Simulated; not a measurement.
# Timings for Al4Sn3: PBE and r²SCAN

The system is a crystal of composition Al4Sn3. A run at the r²SCAN level (7 atoms, 12×12×12 k mesh) needed 98 s, on 1 thread of an Arm Neoverse V2. Every run below took under five minutes.

Cell: 7 atoms, space group R-3m, edges of 17.213 Å, angles of 10.8°, 22.17 Å³ per atom. Single points with forces and stress, run with an electronic-structure code. Settings: a 12×12×12 k mesh; no spin polarisation. Each one ran with 1 thread of an Arm Neoverse V2.
- PBE (plane waves to 420 eV with PAW; also bands on a path, DOS, Bader charges and populations): 3.1 min; no gap, pressure 0.0 GPa, largest force 0.004 eV/Å
- r²SCAN (plane waves to 500 eV with PAW): 98 s; no gap, pressure −1.8 GPa, largest force 0.134 eV/Å

No ratio is drawn from the two times, since the runs differ in settings.

The r²SCAN run was launched with `dft run input.yaml --threads 1 --pin off --max-ram 2560MiB --backend cpu --events-out ev --progress --plain --runs-dir out`.

Each time is the wall time of a single run on a host shared with other jobs, which makes it rough. The program was a development build of December 2026, and later builds may differ in speed. Results belong to these settings; their convergence is not shown here.
